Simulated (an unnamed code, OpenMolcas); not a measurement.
# How long does LC-ωPBE take for C3H6O?

C3H6O has 10 atoms, and is taken here with a charge of −1 and with spin multiplicity 2. A run at the LC-ωPBE/def2-mTZVP level (99 basis functions) finished in 3.9 s in the unnamed code, on 4 threads of an Arm Neoverse V2.

Neighbour distances: C–O 1.43 Å, C–C 1.53 Å, C–H 1.09 Å. Single point, computed with OpenMolcas 26.06. Settings: ANO-R3 (216 functions); unrestricted; sfX2C; RICD fitting; HF. Result: energy −192.01019 hartree.

The highest filled level lies above zero in at least one run, where the extra charge is then held only by the finite basis.

Another geometry was used too. Neighbour distances: C–O 1.52 to 1.53 Å, C–C 1.35 to 1.57 Å, C–H 0.97 to 1.19 Å. The geometry need not be a minimum. Single point with forces, computed with the unnamed code. Settings: def2-mTZVP (99 functions); unrestricted; scalar-relativistic. LC-ωPBE took 3.9 s on 4 threads of an Arm Neoverse V2. Result: energy −192.94680 hartree.

The LC-ωPBE/def2-mTZVP run was launched with `dft run in.yaml --threads 4 --pin off --events-out ev --progress --plain --max-ram 10444MiB`.

Each time is the wall time of a single run on a host shared with other jobs, which makes it rough. The unnamed code was a development build of December 2026, and later builds may differ in speed. Unless noted, its times include a search for a lower state from other starts. The results hold for the settings shown, and need not be converged.
